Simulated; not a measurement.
# Timings for C3H9FGe: r²SCAN, CCSD(T) and more

C3H9FGe (SMILES C[CH]([GeH3])CF) has 14 atoms, and is taken here as neutral and with spin multiplicity 1. A run at the CCSD(T)/def2-SVP level (133 basis functions) needed 11 s, on 2 threads of an Intel Xeon 6975P-C (Granite Rapids). Every run below took under a minute.

Neighbour distances include: Ge–C 1.99 Å, C–F 1.40 Å, C–C 1.52 to 1.53 Å, Ge–H 1.55 Å. Single points, run with an electronic-structure code. Each one ran with 2 threads of an Intel Xeon 6975P-C (Granite Rapids).

| Method | Basis | Energy (hartree) | Correlation energy (hartree) | Wall time | Notes |
| --- | --- | --- | --- | --- | --- |
| MP2 | def2-TZVPP (298 functions) | −2294.76410 | −1.04290 | 6.6 s | 13 frozen orbitals |
| CCSD(T) | def2-SVP (133 functions) | −2294.13377 | −0.93030 | 11 s | 13 frozen orbitals |

No ratio is drawn from the two times, since the runs differ in settings.

Another geometry was used too. Neighbour distances include: Ge–C 1.99 Å, C–F 1.38 Å, C–C 1.52 Å, Ge–H 1.49 to 1.50 Å. Single point, computed with an electronic-structure code. Settings: def2-SVP (133 functions); no search from other starts. r²SCAN-D4 took 1.4 s on 2 threads of an Intel Xeon 6975P-C (Granite Rapids). Result: energy −2296.01228 hartree, HOMO–LUMO gap 8.21 eV.

The CCSD(T)/def2-SVP run was launched with `dft run input.yaml --threads 2 --pin off --max-ram 5220MiB --events-out events.jsonl --progress --plain --runs-dir runs`.

Times are wall-clock times, each measured once on a host shared with other jobs, which makes it rough. The times of the program are those of a development build of December 2026. Unless noted, its times include a search for a lower state from other starts. The results hold for the settings shown, and need not be converged.
